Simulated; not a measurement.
# K4TeBr2: results and run times by method

The system is a crystal of composition K4TeBr2. A run at the r²SCAN level (7 atoms, 6×6×6 k mesh) needed 37 s, on 1 thread of an Intel Xeon Platinum 8488C (Sapphire Rapids). Every run below took under five minutes.

Starting cell: 7 atoms, space group I4/mmm, edges of 8.529 Å, angles of 133.7°, 133.7° and 67.6°, 45.59 Å³ per atom. Relaxation of cell and atoms, run with an electronic-structure code. Settings: plane waves to 420 eV with PAW; a 6×6×6 k mesh; no spin polarisation. PBE took 95 s on 1 thread of an Intel Xeon Platinum 8488C (Sapphire Rapids). Result: relaxed volume 47.44 Å³/atom, gap 1.59 eV.

Another cell: 7 atoms, space group I4/mmm, edges of 8.722 Å, angles of 134.5°, 134.5° and 66.3°, 47.44 Å³ per atom. Single point with forces and stress, run with an electronic-structure code. Settings: plane waves to 500 eV with PAW; a 6×6×6 k mesh; no spin polarisation. r²SCAN took 37 s on 1 thread of an Intel Xeon Platinum 8488C (Sapphire Rapids). Result: gap 1.92 eV, pressure −0.3 GPa, largest force 0.018 eV/Å.

The r²SCAN run was launched with `dft run input.yaml --threads 1 --pin off --max-ram 2560MiB --backend cpu --events-out ev --progress --plain --runs-dir out`.

Each time is the wall time of a single run on a host shared with other jobs, which makes it rough. The program was a development build of December 2026, and later builds may differ in speed. Gaps are read on the k mesh, which can miss the band edges. Results belong to these settings; their convergence is not shown here.
